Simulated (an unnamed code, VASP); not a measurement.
# GaH3 at 2 levels of theory: results, times and hardware

The system is a crystal of composition GaH3. A run at the r²SCAN level (4 atoms, 9×9×9 k mesh) needed 63 s in VASP, with 1 MPI rank on an AMD EPYC (Zen 5).

Starting cell: 4 atoms, space group Pm-3m, edges of 3.270 Å, angles of 90°, 8.74 Å³ per atom. Relaxation of cell and atoms, run with the unnamed code. Settings: plane waves to 420 eV with PAW; a 6×6×6 k mesh; no spin polarisation; PBE. Result: relaxed volume 6.91 Å³/atom, no gap.

Another cell: 4 atoms, space group Pm-3m, edges of 3.843 Å, angles of 90°, 14.19 Å³ per atom. Single point, computed with VASP 6.6.1. Settings: plane waves to 550 eV with PAW (Ga_d, H); a 9×9×9 k mesh; no spin polarisation. r²SCAN took 63 s with 1 MPI rank on an AMD EPYC (Zen 5). Result: no gap, pressure −13.2 GPa.

The time of r²SCAN includes a first step with PBE, which took 17 s.

Each step of the r²SCAN run was launched with `mpirun -np 1 vasp_std > vasp.out`.

Times are wall-clock times, each measured once on a shared host, where other jobs can slow it. The unnamed code was a development build of December 2026. Results belong to these settings; their convergence is not shown here.
